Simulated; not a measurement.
# How long does CCSD(T) take for CH2AlOS?

CH2AlOS has 6 atoms, and is taken here with a charge of +1 and with spin multiplicity 1. A run at the CCSD(T)/def2-TZVPP level (174 basis functions) needed 9.5 s, on 2 threads of an AMD EPYC 9B45 (Zen 5). Every run below took under ten seconds.

Neighbour distances include: S–O 1.76 Å, C–S 1.76 Å, Al–O 1.97 Å, C–O 1.44 Å. Single points, run with an electronic-structure code. Settings: def2-TZVPP (174 functions). Each run used 2 threads of an AMD EPYC 9B45 (Zen 5).
- PBE-D4: 0.75 s; energy −754.47916 hartree
- r²SCAN-D4: 1.4 s; energy −754.78019 hartree
- B3LYP-D4: 1.0 s; energy −754.95229 hartree
- PBE0-D4: 1.1 s; energy −754.52542 hartree, HOMO–LUMO gap 4.62 eV
- ωB97M-V: 2.7 s; energy −754.84000 hartree
- CCSD(T) (12 frozen orbitals): 9.5 s; energy −753.78137 hartree, correlation energy −0.66837 hartree

On like hardware and at like settings, ωB97M-V took about 2.0 times as long as r²SCAN-D4, and CCSD(T) about 7.0 times.

The CCSD(T) run was launched with `dft run in.yaml --threads 2 --pin off --events-out ev --progress --plain --max-ram 4352MiB`.

Each time is the wall time of a single run on a host shared with other jobs, which makes it rough. The program was a development build of December 2026, and later builds may differ in speed. Unless noted, its times include a search for a lower state from other starts. The results hold for the settings shown, and need not be converged.
